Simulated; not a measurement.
# How long does r²SCAN take for Si2HBrCl?

Si2HBrCl (SMILES Br.[Si][Si]Cl) has 5 atoms, and is taken here as neutral and with spin multiplicity 2. A run at the r²SCAN-D4/def2-SVP level (91 basis functions) took 2.6 s, on 2 threads of an Intel Xeon 6975P-C (Granite Rapids). Every run below took under ten seconds.

Neighbour distances: Si–Cl 2.56 Å, Si–Si 2.23 Å, Br–H 1.42 Å. No bond of normal length joins HBr and Si2Cl, which come within 2.11 Å. Single points, computed with an electronic-structure code. Settings: unrestricted. Each one ran with 2 threads of an Intel Xeon 6975P-C (Granite Rapids).
- r²SCAN-D4 (def2-SVP, 91 functions; no search from other starts): 2.6 s; energy −3613.13885 hartree
- HF (STO-3G, 46 functions): 1.7 s; energy −3570.91807 hartree

No ratio is drawn from the two times, since the runs differ in settings.

The r²SCAN-D4/def2-SVP run was launched with `dft run input.yaml --threads 2 --pin off --max-ram 4350MiB --events-out events.jsonl --progress --plain --runs-dir runs`.

Times are wall-clock times, each measured once on a shared host, where other jobs can slow it. The times of the program are those of a development build of December 2026. Unless noted, its times include a search for a lower state from other starts. Results belong to these settings; their convergence is not shown here.
